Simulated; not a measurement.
# How long does CCSD(T) take for BSiH2O?

BSiH2O has 5 atoms, and is taken here with a charge of −1 and with spin multiplicity 1. A run at the CCSD(T)/def2-TZVPPD level (159 basis functions) needed 5.5 s, on 2 threads of an Arm Neoverse V2. Every run below took under ten seconds.

Neighbour distances: B–Si 2.01 Å, B–O 1.22 Å, Si–H 1.53 Å. Single points, run with an electronic-structure code. Settings: def2-TZVPPD (159 functions). Hardware for each run: 2 threads of an Arm Neoverse V2.

| Method | Energy (hartree) | Correlation energy (hartree) | HOMO–LUMO gap (eV) | Wall time | Notes |
| --- | --- | --- | --- | --- | --- |
| PBE-D4 | −390.62812 | – | – | 1.1 s |  |
| r²SCAN-D4 | −390.81029 | – | – | 2.4 s |  |
| B3LYP-D4 | −390.92867 | – | – | 1.7 s |  |
| PBE0-D4 | −390.65341 | – | 4.58 | 1.4 s |  |
| ωB97M-V | −390.83825 | – | – | 5.5 s |  |
| CCSD(T) | −390.24832 | −0.50531 | – | 5.5 s | 7 frozen orbitals |

On like hardware and at like settings, r²SCAN-D4 took about 2.1 times as long as PBE-D4, ωB97M-V about 4.8 times and CCSD(T) about 4.8 times.

The CCSD(T) run was launched with `dft run in.yaml --threads 2 --pin off --events-out ev --progress --plain --max-ram 4352MiB`.

Times are wall-clock times, each measured once on a host shared with other jobs, which makes it rough. The times of the program are those of a development build of December 2026. Unless noted, its times include a search for a lower state from other starts. The results hold for the settings shown, and need not be converged.
